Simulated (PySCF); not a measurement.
# Timings for C11H7N3O: PBE, B3LYP and more

C11H7N3O (SMILES N#Cc1ccc(-c2ncc(C=O)[nH]2)cc1) has 22 atoms, and is taken here as neutral and with spin multiplicity 1. An NMR calculation at the B3LYP/pcSseg-1 level (290 basis functions) finished in 1.8 min in PySCF, on 1 thread of an Intel Xeon at 2.3 GHz.

Neighbour distances include: C–O 1.21 Å, C–N 1.15 to 1.37 Å, C–C 1.38 to 1.45 Å, N–H 1.01 Å. NMR calculations, run with PySCF 2.14.0 (with in-house routines). Settings: pcSseg-1 (290 functions); density fitting. Each run used 1 thread of an Intel Xeon at 2.3 GHz.

| Method | Mean C shielding (ppm) | Mean H shielding (ppm) | HOMO–LUMO gap (eV) | Wall time |
| --- | --- | --- | --- | --- |
| PBE | 45.1 | 23.09 | 2.85 | 2.5 min |
| B3LYP | 41.3 | 23.27 | 4.15 | 1.8 min |
| PBE0 | 46.9 | 23.03 | 4.50 | 1.9 min |

On like hardware and at like settings, PBE0 took about 0.76 times as long as PBE. A ratio under one can come from fewer iterations or a quieter host.

Times are wall-clock times, each measured once on a host shared with other jobs, which makes it rough. Results belong to these settings; their convergence is not shown here.
